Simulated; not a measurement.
How long does CCSD(T) take for CH6BrNSi3?

CH6BrNSi3 (SMILES N#C[SiH]([SiH3])[SiH2]Br) has 12 atoms, and is taken here as neutral and with spin multiplicity 1. A run at the CCSD(T)/def2-SVP level (144 basis functions) needed 64 s, on 2 threads of an Intel Xeon at 2.5 GHz (Skylake/Cascade Lake). Every run below took under five minutes.

Neighbour distances include: Si–Br 2.25 Å, Si–Si 2.36 Å, Si–C 1.87 Å, C–N 1.16 Å. Single points, run with an electronic-structure code. Hardware for each run: 2 threads of an Intel Xeon at 2.5 GHz (Skylake/Cascade Lake).

Method   Basis                       Energy (hartree)  Correlation energy (hartree)  Wall time  Notes
MP2      def2-TZVPP (320 functions)  −3536.11719       −0.97395                      38 s       26 frozen orbitals
CCSD(T)  def2-SVP (144 functions)    −3535.29456       −0.88686                      64 s       26 frozen orbitals

No ratio is drawn from the two times, since the runs differ in settings.

Another geometry was used too. Neighbour distances include: Si–Br 2.24 Å, Si–Si 2.33 Å, Si–C 1.87 Å, C–N 1.15 Å. Single point, run with an electronic-structure code. Settings: def2-SVP (144 functions); no search from other starts. r²SCAN-D4 took 5.7 s on 2 threads of an Intel Xeon at 2.5 GHz (Skylake/Cascade Lake). Result: energy −3538.32714 hartree, HOMO–LUMO gap 5.30 eV.

The CCSD(T)/def2-SVP run was launched with:
    dft run input.yaml --threads 2 --pin off --max-ram 5220MiB --events-out events.jsonl --progress --plain --runs-dir runs

Each time is the wall time of a single run on a shared host, where other jobs can slow it. The program was a development build of December 2026, and later builds may differ in speed. Unless noted, its times include a search for a lower state from other starts. The results hold for the settings shown, and need not be converged.
